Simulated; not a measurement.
# How long does r²SCAN take for C3H9FSn?

C3H9FSn (SMILES C[CH]([SnH3])CF) has 14 atoms, and is taken here as neutral and with spin multiplicity 1. A run at the r²SCAN-D4/def2-SVP level (127 basis functions) took 4.5 s, on 2 threads of an Intel Xeon at 2.5 GHz (Skylake/Cascade Lake). Every run below took under ten seconds.

Neighbour distances include: Sn–C 2.19 Å, C–F 1.37 Å, C–C 1.51 to 1.52 Å, Sn–H 1.66 to 1.67 Å. Single points, run with an electronic-structure code. Each one ran with 2 threads of an Intel Xeon at 2.5 GHz (Skylake/Cascade Lake).

| Method | Basis | Energy (hartree) | Wall time | Notes |
| --- | --- | --- | --- | --- |
| r²SCAN-D4 | def2-SVP (127 functions) | −433.62482 | 4.5 s | no search from other starts; core potential |
| HF | STO-3G (56 functions) | −6178.80544 | 1.8 s |  |

No ratio is drawn from the two times, since the runs differ in settings.

The r²SCAN-D4/def2-SVP run was launched with `dft run input.yaml --threads 2 --pin off --max-ram 4350MiB --events-out events.jsonl --progress --plain --runs-dir runs`.

Times are wall-clock times, each measured once on a shared host, where other jobs can slow it. The times of the program are those of a development build of December 2026. Unless noted, its times include a search for a lower state from other starts. Results belong to these settings; their convergence is not shown here.
